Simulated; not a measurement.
# How long does PBE0 take for C2CdN2?

C2CdN2 has 5 atoms, and is taken here with a charge of +1 and with spin multiplicity 2. A run at the PBE0-D4/def2-TZVP level (164 basis functions) needed 8.5 s, on 4 threads of an Arm Neoverse V2, building on an earlier run.

Neighbour distances: Cd–C 2.04 Å, C–N 1.17 Å. Single points, run with an electronic-structure code. Settings: def2-TZVP (164 functions); unrestricted; no search from other starts; core potential; started from an earlier run. Hardware for each run: 4 threads of an Arm Neoverse V2.

| Method | Energy (hartree) | Wall time |
| --- | --- | --- |
| PBE-D4 | −352.88831 | 6.0 s |
| r²SCAN-D4 | −353.04305 | 20 s |
| PBE0-D4 | −352.85150 | 8.5 s |

No ratio to PBE-D4 is drawn for r²SCAN-D4 or PBE0-D4, because of a start from an earlier run.

The PBE0-D4 run was launched with `dft run in.yaml --threads 4 --pin off --events-out ev --progress --plain --max-ram 3916MiB`.

Times are wall-clock times, each measured once on a host shared with other jobs, which makes it rough. The times of the program are those of a development build of December 2026. The results hold for the settings shown, and need not be converged.
